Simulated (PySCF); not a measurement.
# The cost of calculations on C5H3N3O

C5H3N3O (SMILES O=CC#Cc1nnc[nH]1) has 12 atoms, and is taken here as neutral and with spin multiplicity 1. A run at the B3LYP/def2-SVP level (141 basis functions) took 6.5 s in PySCF, on 1 thread of an Arm Neoverse V2. Every run below took under a minute.

Neighbour distances include: C–O 1.20 Å, N–N 1.33 Å, C–N 1.30 to 1.38 Å, C–C 1.21 to 1.42 Å. NMR calculation, run with PySCF 2.14.0 (with in-house routines). Settings: pcSseg-1 (168 functions); density fitting; continuum solvent, tetrahydrofuran. WP04 took 16 s on 1 thread of an Arm Neoverse V2. Result: mean C shielding 42.8 ppm, mean H shielding 22.67 ppm, HOMO–LUMO gap 4.16 eV.

The geometry is the same as above. Single point, computed with PySCF 2.14.0 (with in-house routines). Settings: def2-SVP (141 functions); density fitting; continuum solvent, tetrahydrofuran. B3LYP took 6.5 s on 1 thread of an Arm Neoverse V2. Result: energy −431.40386 hartree, HOMO–LUMO gap 4.75 eV, dipole 4.70 D.

Each time is the wall time of a single run on a host shared with other jobs, which makes it rough. Results belong to these settings; their convergence is not shown here.
